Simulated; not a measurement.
CH4BFOSi: results and run times by method

CH4BFOSi (SMILES F[SiH]1BCO1) has 9 atoms, and is taken here as neutral and with spin multiplicity 1. A run at the CCSD(T)/def2-TZVPP level (222 basis functions) needed 43 s, on 2 threads of an Intel Xeon 6975P-C (Granite Rapids). Every run below took under a minute.

Neighbour distances include: Si–F 1.60 Å, Si–O 1.66 Å, B–Si 2.01 Å, C–O 1.46 Å. Single points, run with an electronic-structure code. Hardware for each run: 2 threads of an Intel Xeon 6975P-C (Granite Rapids).

Method        Basis                       Energy (hartree)  Correlation energy (hartree)  HOMO–LUMO gap (eV)  Dipole (D)  Wall time  Notes
LDA           def2-TZVPP (222 functions)  −527.08494        –                             2.80                –           1.0 s
BLYP-D4       def2-TZVPP (222 functions)  −530.03137        –                             3.06                –           2.0 s
B97M-V        def2-TZVPP (222 functions)  −529.95298        –                             3.54                –           7.0 s
r²SCAN-D4     def2-TZVPP (222 functions)  −529.92838        –                             3.55                2.29        3.4 s      also forces
CAM-B3LYP-D4  def2-TZVPP (222 functions)  −530.00160        –                             7.78                –           2.6 s
HSE06-D4      def2-TZVPP (222 functions)  −529.67694        –                             4.44                –           2.4 s
PBE0-D4       def2-TZVPP (222 functions)  −529.69542        –                             5.23                –           2.6 s
PBE-QIDH      def2-TZVPP (222 functions)  −529.57414        –                             –                   –           4.1 s      9 frozen orbitals
MP2           def2-QZVPP (418 functions)  −529.22048        −0.92407                      –                   –           17 s       9 frozen orbitals
RPA@PBE       def2-TZVPP (222 functions)  −529.59304        −1.37943                      –                   –           5.5 s      9 frozen orbitals
CCSD(T)       def2-TZVPP (222 functions)  −529.19393        −0.91820                      –                   –           43 s       9 frozen orbitals

At the same numerical settings on the same kind of machine, PBE-QIDH/def2-TZVPP took about 4.1 times as long as LDA/def2-TZVPP, RPA@PBE/def2-TZVPP about 5.5 times and CCSD(T)/def2-TZVPP about 43 times. No ratio to LDA/def2-TZVPP is drawn for r²SCAN-D4/def2-TZVPP or MP2/def2-QZVPP, since the runs differ in settings.

The CCSD(T)/def2-TZVPP run was launched with:
    dft run in.yaml --threads 2 --pin off --events-out ev --progress --plain --max-ram 4352MiB

Each time is the wall time of a single run on a shared host, where other jobs can slow it. The times of the program are those of a development build of December 2026. Unless noted, its times include a search for a lower state from other starts. Results belong to these settings; their convergence is not shown here.
